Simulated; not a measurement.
# CH2GeO: results and run times by method

CH2GeO has 5 atoms, and is taken here as neutral and with spin multiplicity 1. A run at the CCSD(T)/def2-TZVPP level (138 basis functions) needed 41 s, on 2 threads of an Intel Xeon at 2.5 GHz (Skylake/Cascade Lake).

Neighbour distances include: Ge–O 2.28 Å, Ge–C 1.97 Å, C–O 1.23 Å, Ge–H 1.59 Å. Single points, computed with an electronic-structure code. Each run used 2 threads of an Intel Xeon at 2.5 GHz (Skylake/Cascade Lake).

| Method | Basis | Energy (hartree) | Correlation energy (hartree) | HOMO–LUMO gap (eV) | Dipole (D) | Wall time | Notes |
| --- | --- | --- | --- | --- | --- | --- | --- |
| PBE0 | def2-TZVPD (149 functions) | −2191.12123 | – | 4.95 | 1.88 | 7.5 s | also forces |
| CCSD(T) | def2-TZVPP (138 functions) | −2189.89772 | −0.66297 | – | – | 41 s | 11 frozen orbitals |

No ratio is drawn from the two times, since the runs differ in settings.

Another geometry was used too. Neighbour distances include: Ge–O 2.19 Å, Ge–C 1.97 Å, C–O 1.24 Å, Ge–H 1.63 Å. Single point, computed with an electronic-structure code. Settings: def2-SVP (70 functions); no search from other starts. r²SCAN-D4 took 2.2 s on 2 threads of an Intel Xeon at 2.5 GHz (Skylake/Cascade Lake). Result: energy −2191.04765 hartree.

The CCSD(T)/def2-TZVPP run was launched with `dft run input.yaml --threads 2 --pin off --max-ram 4350MiB --events-out events.jsonl --progress --plain --runs-dir runs`.

Times are wall-clock times, each measured once on a host shared with other jobs, which makes it rough. The program was a development build of December 2026, and later builds may differ in speed. Unless noted, its times include a search for a lower state from other starts. Results belong to these settings; their convergence is not shown here.
